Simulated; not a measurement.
# What HF and RPA@PBE cost for C6H12

C6H12 has 18 atoms, and is taken here with a charge of +1 and with spin multiplicity 2. A run at the RPA@PBE/def2-SVP level (144 basis functions) finished in 49 s, on 1 thread of an Arm Neoverse V2. Every run below took under a minute.

Neighbour distances: C–C 1.33 to 1.54 Å, C–H 1.08 to 1.10 Å. Single points, run with an electronic-structure code. Settings: unrestricted. Each one ran with 1 thread of an Arm Neoverse V2.

| Method | Basis | Energy (hartree) | Correlation energy (hartree) | Wall time | Notes |
| --- | --- | --- | --- | --- | --- |
| HF | STO-3G (42 functions) | −231.13637 | – | 0.93 s |  |
| B3LYP | 6-31G* (114 functions) | −235.50759 | – | 38 s |  |
| MP2 | STO-3G (42 functions) | −231.42929 | −0.29296 | 0.64 s | 6 frozen orbitals |
| RPA@PBE | def2-SVP (144 functions) | −235.03766 | −1.40608 | 49 s | 6 frozen orbitals |
| CCSD | STO-3G (42 functions) | −231.52474 | −0.38841 | 2.9 s | 6 frozen orbitals |
| CCSD(T) | STO-3G (42 functions) | −231.52852 | −0.39219 | 3.6 s | 6 frozen orbitals |

No ratio to HF/STO-3G is drawn for the higher levels, since the runs differ in settings. MP2/STO-3G gives 75 % of the correlation energy of CCSD(T)/STO-3G.

The RPA@PBE/def2-SVP run was launched with `dft run in.yaml --threads 1 --pin off --max-ram 3480MiB --events-out events.jsonl --progress --plain --runs-dir runs`.

Each time is the wall time of a single run on a shared host, where other jobs can slow it. The program was a development build of December 2026, and later builds may differ in speed. Unless noted, its times include a search for a lower state from other starts. The results hold for the settings shown, and need not be converged.
